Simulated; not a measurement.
# GeSeSO: results and run times by method

GeSeSO (SMILES [O]1[S+]2[Se][Ge-]12) has 4 atoms, and is taken here as neutral and with spin multiplicity 1. A run at the CCSD(T)/def2-TZVP level (164 basis functions) needed 83 s, on 2 threads of an Intel Xeon at 2.7 GHz. Every run below took under five minutes.

Neighbour distances include: Ge–Se 2.51 Å, Se–S 2.27 Å, Ge–S 2.29 Å, Ge–O 1.94 Å. Single points, run with an electronic-structure code. Hardware for each run: 2 threads of an Intel Xeon at 2.7 GHz.
- PBE0 (def2-TZVPD, 197 functions; also forces): 8.1 s; energy −4951.27938 hartree, HOMO–LUMO gap 4.28 eV, dipole 1.85 D
- CCSD(T) (def2-TZVP, 164 functions; 24 frozen orbitals): 83 s; energy −4948.59727 hartree, correlation energy −0.95839 hartree

No ratio is drawn from the two times, since the runs differ in settings.

Another geometry was used too. Neighbour distances include: Ge–Se 2.50 Å, Se–S 2.25 Å, Ge–S 2.28 Å, Ge–O 1.91 Å. Single point, computed with an electronic-structure code. Settings: def2-SVP (96 functions); no search from other starts. r²SCAN-D4 took 1.7 s on 2 threads of an Intel Xeon at 2.7 GHz. Result: energy −4951.16536 hartree.

The CCSD(T)/def2-TZVP run was launched with `dft run input.yaml --threads 2 --pin off --max-ram 4350MiB --events-out events.jsonl --progress --plain --runs-dir runs`.

Times are wall-clock times, each measured once on a host shared with other jobs, which makes it rough. The times of the program are those of a development build of December 2026. Unless noted, its times include a search for a lower state from other starts. Results belong to these settings; their convergence is not shown here.
